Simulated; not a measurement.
How long does HSE06 take for Ca15PbS16?

The system is a periodic cell of composition Ca15PbS16. A run at the HSE06 level (64 atoms, 1×1×1 k mesh) finished in 19 s, on one NVIDIA GB200 GPU and 8 threads of an Arm Neoverse V2.

Cell: 64 atoms, edges of 11.309 Å, angles of 90°, 22.60 Å³ per atom. Single point with forces, populations and analysis of states, computed with an electronic-structure code. Settings: plane waves to 420 eV with PAW; a 1×1×1 k mesh; no spin polarisation. HSE06 took 19 s on one NVIDIA GB200 GPU and 8 threads of an Arm Neoverse V2. Result: gap 3.34 eV, largest force 0.058 eV/Å.

Starting cell: 64 atoms, space group P1, edges of 11.298 Å, angles of 90°, 22.54 Å³ per atom. Relaxation of the atoms and part of the cell, run with an electronic-structure code. Further output: populations. Settings: plane waves to 420 eV with PAW; a 1×1×1 shifted k mesh; no spin polarisation; symmetry off. PBEsol took 4.6 s on one NVIDIA GB200 GPU and 8 threads of an Arm Neoverse V2. Result: relaxed volume 22.60 Å³/atom, gap 2.57 eV.

The HSE06 run was launched with:
    dft run in.yaml --threads 8 --pin off --max-ram 118750MiB --runs-dir r --events-out ev --progress --plain --backend cuda --devices 0, --max-vram 170GiB

Each time is the wall time of a single run on a host shared with other jobs, which makes it rough. Other jobs may have used the GPU too. The times of the program are those of a development build of December 2026. Gaps are read on the k mesh, which can miss the band edges. Results belong to these settings; their convergence is not shown here.
